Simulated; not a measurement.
# How long does CCSD(T) take for C4K?

C4K has 5 atoms, and is taken here as neutral and with spin multiplicity 2. A run at the CCSD(T)/def2-TZVPP level (157 basis functions) needed 2.0 min, on 2 threads of an Arm Neoverse V2, building on an earlier run. Every run below took under five minutes.

Neighbour distances: K–C 2.64 Å, C–C 1.27 to 1.33 Å. Single points, computed with an electronic-structure code. Settings: unrestricted; no search from other starts; started from an earlier run. Each run used 2 threads of an Arm Neoverse V2.
- PBE-D4 (def2-TZVP, 157 functions; also forces): 22 s; energy −751.77557 hartree, dipole 16.67 D
- r²SCAN-D4 (def2-TZVP, 157 functions): 19 s; energy −752.05898 hartree
- HSE06-D4 (def2-TZVP, 157 functions): 11 s; energy −751.80364 hartree
- PBE0-D4 (def2-TZVP, 157 functions): 69 s; energy −751.81996 hartree
- ωB97M-V (def2-TZVP, 157 functions): 43 s; energy −752.10954 hartree
- CCSD(T) (def2-TZVPP, 157 functions; 9 frozen orbitals): 2.0 min; energy −751.25545 hartree, correlation energy −0.76890 hartree

No ratio to PBE-D4/def2-TZVP is drawn for the higher levels, since the runs differ in settings. ⟨S²⟩ of the unrestricted determinant reaches 1.22, against 0.75 for a pure spin state. The T1 diagnostic reaches 0.050, so coupled cluster is less dependable here than usual.

The CCSD(T)/def2-TZVPP run was launched with `dft run in.yaml --threads 2 --pin off --events-out ev --progress --plain --max-ram 4352MiB`.

Each time is the wall time of a single run on a host shared with other jobs, which makes it rough. The times of the program are those of a development build of December 2026. The results hold for the settings shown, and need not be converged.
